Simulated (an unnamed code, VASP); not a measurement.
# What PBE and r²SCAN cost for Yb4Sb3

The system is a crystal of composition Yb4Sb3. A run at the r²SCAN level (14 atoms, 4×4×4 k mesh) took 4.2 h in VASP, with 1 MPI rank on an AMD EPYC (Zen 5).

Starting cell: 14 atoms, space group I-43d, edges of 8.054 Å, angles of 109.5°, 28.73 Å³ per atom. Relaxation of cell and atoms, run with the unnamed code. Settings: plane waves to 420 eV with PAW; a 6×6×6 k mesh; no spin polarisation; PBE. Result: relaxed volume 29.14 Å³/atom, no gap.

Another cell: 14 atoms, space group I-43d, edges of 7.852 Å, angles of 109.5°, 26.62 Å³ per atom. Single point with forces and stress, run with VASP 6.6.1. Settings: plane waves to 800 eV with PAW (Sb, Yb); a 4×4×4 k mesh; no spin polarisation. r²SCAN took 4.2 h with 1 MPI rank on an AMD EPYC (Zen 5). Result: no gap, pressure 5.1 GPa, largest force 0.064 eV/Å.

The time of r²SCAN includes a first step with PBE, which took 71 min.

Each step of the r²SCAN run was launched with `mpirun -np 1 vasp_std > vasp.out`.

Each time is the wall time of a single run on a host shared with other jobs, which makes it rough. The results hold for the settings shown, and need not be converged.
